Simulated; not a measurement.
# What HF and r²SCAN cost for C9H6N2

C9H6N2 (SMILES C#CC=C1C=C(C)N=C1C#N) has 17 atoms, and is taken here as neutral and with spin multiplicity 1. A run at the r²SCAN-D4/def2-SVP level (184 basis functions) took 2.1 s, on 8 threads of an Arm Neoverse V1. Every run below took under ten seconds.

Neighbour distances: C–N 1.15 to 1.39 Å, C–C 1.20 to 1.48 Å, C–H 1.05 to 1.09 Å. Single points, computed with an electronic-structure code. Each run used 8 threads of an Arm Neoverse V1.

| Method | Basis | Energy (hartree) | Wall time | Notes |
| --- | --- | --- | --- | --- |
| r²SCAN-D4 | def2-SVP (184 functions) | −455.34145 | 2.1 s | no search from other starts |
| HF | STO-3G (61 functions) | −447.43533 | 0.24 s |  |

No ratio is drawn from the two times, since the runs differ in settings.

The r²SCAN-D4/def2-SVP run was launched with `dft run input.yaml --threads 8 --pin off --max-ram 13920MiB --events-out events.jsonl --progress --plain --runs-dir runs`.

Each time is the wall time of a single run on a shared host, where other jobs can slow it. The program was a development build of December 2026, and later builds may differ in speed. Unless noted, its times include a search for a lower state from other starts. The results hold for the settings shown, and need not be converged.
